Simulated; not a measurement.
SiNH2ClF2: results and run times by method

SiNH2ClF2 has 7 atoms, and is taken here as neutral and with spin multiplicity 1. A run at the CCSD(T)/def2-QZVPP level (371 basis functions) needed 5.5 s, on one NVIDIA H100 GPU and 4 threads of an AMD EPYC 7R13 (Zen 3). Every run below took under a minute.

Neighbour distances: Si–Cl 2.03 Å, Si–F 1.58 Å, Si–N 1.68 Å, N–H 1.01 Å. The geometry need not be a minimum. Single points, computed with an electronic-structure code.

Method     Basis                       Energy (hartree)  Correlation energy (hartree)  HOMO–LUMO gap (eV)  Wall time  Hardware                                            Notes
LDA        def2-TZVPP (205 functions)  −1001.35508       –                             –                   1.5 s      4 threads, AMD EPYC 7R13 (Zen 3)
PBE-D4     def2-TZVPP (205 functions)  −1005.12110       –                             –                   2.2 s      4 threads, AMD EPYC 7R13 (Zen 3)
B97M-V     def2-TZVPP (205 functions)  −1005.43911       –                             –                   5.0 s      4 threads, AMD EPYC 7R13 (Zen 3)
r²SCAN-D4  def2-TZVPP (205 functions)  −1005.54995       –                             –                   2.3 s      4 threads, AMD EPYC 7R13 (Zen 3)
B3LYP-D4   def2-TZVPP (205 functions)  −1005.75489       –                             –                   2.4 s      4 threads, AMD EPYC 7R13 (Zen 3)
PBE0-D4    def2-TZVPP (205 functions)  −1005.19001       –                             8.96                2.5 s      4 threads, AMD EPYC 7R13 (Zen 3)
ωB97M-V    def2-TZVPP (205 functions)  −1005.61011       –                             –                   6.0 s      4 threads, AMD EPYC 7R13 (Zen 3)
PBE-QIDH   def2-TZVPP (205 functions)  −1004.99444       –                             –                   4.1 s      4 threads, AMD EPYC 7R13 (Zen 3)                    13 frozen orbitals
RPA@PBE    def2-TZVPP (205 functions)  −1004.80585       −1.55530                      –                   3.2 s      4 threads, AMD EPYC 7R13 (Zen 3)                    13 frozen orbitals
CCSD(T)    def2-TZVPP (205 functions)  −1004.38121       −1.06931                      –                   2.0 s      1 × NVIDIA H100 + 4 threads, AMD EPYC 7R13 (Zen 3)  13 frozen orbitals
CCSD(T)    def2-QZVPP (371 functions)  −1004.50915       −1.16219                      –                   5.5 s      1 × NVIDIA H100 + 4 threads, AMD EPYC 7R13 (Zen 3)  13 frozen orbitals

No ratio to PBE-D4/def2-TZVPP is drawn for the higher levels, because of different hardware or settings or possibly different loads on the hosts. A busy host probably lengthened the run of PBE-D4/def2-TZVPP.

Neighbour distances at the start: Si–Cl 2.02 Å, Si–F 1.58 Å, Si–N 1.67 Å, N–H 1.00 to 1.01 Å. Geometry optimisation, run with an electronic-structure code. Settings: def2-TZVP (179 functions). PBE0-D4 took 35 s on one NVIDIA H100 GPU and 5 threads of an AMD EPYC 7R13 (Zen 3). Result: energy −1005.18818 hartree, dipole 2.74 D.

A busy host probably lengthened the run of PBE0-D4.

The CCSD(T)/def2-QZVPP run was launched with:
    dft run in.yaml --threads 4 --pin off --events-out ev --progress --plain --max-ram 46080MiB --backend cuda --devices 0, --max-vram 37GiB

Each time is the wall time of a single run on a shared host, where other jobs can slow it. Other jobs may have used the GPU too. The program was a development build of December 2026, and later builds may differ in speed. Unless noted, its times include a search for a lower state from other starts. The results hold for the settings shown, and need not be converged.
